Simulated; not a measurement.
How long does CCSD(T) take for CH7AlGe?

CH7AlGe (SMILES [CH3][GeH2][AlH2]) has 10 atoms, and is taken here as neutral and with spin multiplicity 1. A run at the CCSD(T)/def2-TZVP level (158 basis functions) took 54 s, on 2 threads of an Arm Neoverse N1. Every run below took under a minute.

Neighbour distances include: Al–Ge 2.48 Å, Ge–C 1.97 Å, Ge–H 1.55 Å, Al–H 1.59 to 1.60 Å. Single points, run with an electronic-structure code. Hardware for each run: 2 threads of an Arm Neoverse N1.

Method   Basis                       Energy (hartree)  Correlation energy (hartree)  HOMO–LUMO gap (eV)  Dipole (D)  Wall time  Notes
PBE0     def2-TZVPD (197 functions)  −2361.32085       –                             5.32                0.66        11 s       also forces
CCSD(T)  def2-TZVP (158 functions)   −2359.80581       −0.57067                      –                   –           54 s       15 frozen orbitals

No ratio is drawn from the two times, since the runs differ in settings.

Another geometry was used too. Neighbour distances include: Al–Ge 2.44 Å, Ge–C 1.99 Å, Ge–H 1.53 Å, Al–H 1.55 Å. Single point, computed with an electronic-structure code. Settings: def2-SVP (99 functions); no search from other starts. r²SCAN-D4 took 2.9 s on 2 threads of an Arm Neoverse N1. Result: energy −2361.29525 hartree.

The CCSD(T)/def2-TZVP run was launched with:
    dft run input.yaml --threads 2 --pin off --max-ram 4350MiB --events-out events.jsonl --progress --plain --runs-dir runs

Each time is the wall time of a single run on a host shared with other jobs, which makes it rough. The program was a development build of December 2026, and later builds may differ in speed. Unless noted, its times include a search for a lower state from other starts. The results hold for the settings shown, and need not be converged.
